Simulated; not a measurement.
# How long does PBE0 take for LiBrF?

LiBrF has 3 atoms, and is taken here with a charge of −1 and with spin multiplicity 1. A run at the PBE0-D4/def2-SVPD level (76 basis functions) needed 1.9 s, on 1 thread of an Arm Neoverse V2. Every run below took under ten seconds.

Neighbour distances: Li–Br 2.04 Å, Li–F 2.19 Å. Single points with forces, run with an electronic-structure code.

| Method | Basis | Energy (hartree) | Wall time | Hardware |
| --- | --- | --- | --- | --- |
| HF | def2-TZVPD (114 functions) | −2679.48503 | 2.7 s | 1 thread, Arm Neoverse N1 |
| PBE0-D4 | def2-SVPD (76 functions) | −2680.88551 | 1.9 s | 1 thread, Arm Neoverse V2 |

No cost ratio is given, since the runs differ in hardware and settings.

The PBE0-D4/def2-SVPD run was launched with `dft run input.yaml --threads 1 --pin off --max-ram 2560MiB --backend cpu --events-out ev --progress --plain --runs-dir out`.

Each time is the wall time of a single run on a shared host, where other jobs can slow it. The program was a development build of December 2026, and later builds may differ in speed. Unless noted, its times include a search for a lower state from other starts. Results belong to these settings; their convergence is not shown here.
